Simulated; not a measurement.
AlO2 at 11 levels of theory: results, times and hardware

AlO2 has 3 atoms, and is taken here with a charge of +1 and with spin multiplicity 5, which need not be its ground state. A run at the CCSD(T)/def2-QZVPP level (184 basis functions) took 7.2 min, on 4 threads of an Arm Neoverse V1. Every run below took under ten minutes.

Neighbour distances: Al–O 1.78 Å. Single points, run with an electronic-structure code. Settings: unrestricted.

Method   Basis                       Energy (hartree)  Correlation energy (hartree)  Wall time  Hardware                                            Notes
PBE      cc-pVDZ (46 functions)      −392.02147        –                             6.5 s      1 thread, Arm Neoverse V1
r²SCAN   cc-pVDZ (46 functions)      −392.21181        –                             17 s       1 thread, Arm Neoverse V1                           also forces
HF       cc-pVDZ (46 functions)      −391.17946        –                             1.7 s      1 thread, Arm Neoverse V1
B3LYP    cc-pVDZ (46 functions)      −392.32105        –                             2.0 s      1 thread, Arm Neoverse V1
BHLYP    cc-pVDZ (46 functions)      −392.23245        –                             11 s       1 thread, Arm Neoverse V1
r²SCAN0  cc-pVDZ (46 functions)      −392.17435        –                             8.0 s      1 thread, Arm Neoverse V1
B2PLYP   cc-pVDZ (46 functions)      −392.04665        –                             6.0 s      1 thread, Arm Neoverse V1                           7 frozen orbitals
MP2      STO-3G (19 functions)       −386.44847        −0.03391                      0.72 s     1 thread, Arm Neoverse V1                           7 frozen orbitals; density fitting
RPA@PBE  cc-pVDZ (46 functions)      −391.70692        −0.60662                      8.0 s      1 thread, Arm Neoverse V1                           7 frozen orbitals
CCSD     cc-pVDZ (46 functions)      −391.48917        −0.30970                      15 s       1 thread, Arm Neoverse V1                           7 frozen orbitals
CCSD(T)  cc-pVDZ (46 functions)      −391.49717        −0.31771                      19 s       1 thread, Arm Neoverse V1                           7 frozen orbitals; also forces
CCSD(T)  def2-TZVPP (104 functions)  −391.66432        −0.40928                      15 s       1 × NVIDIA H100 + 2 threads, AMD EPYC 7R13 (Zen 3)  7 frozen orbitals
CCSD(T)  def2-QZVPP (184 functions)  −391.70983        −0.44172                      7.2 min    4 threads, Arm Neoverse V1                          7 frozen orbitals

No ratio to PBE/cc-pVDZ is drawn for the higher levels, because of different hardware or settings or searches for a lower state.

The CCSD(T)/def2-QZVPP run was launched with:
    dft run in.yaml --threads 4 --pin off --events-out ev --progress --plain --max-ram 9574MiB

Each time is the wall time of a single run on a shared host, where other jobs can slow it. Other jobs may have used the GPU too. The program was a development build of December 2026, and later builds may differ in speed. Unless noted, its times include a search for a lower state from other starts. The results hold for the settings shown, and need not be converged.
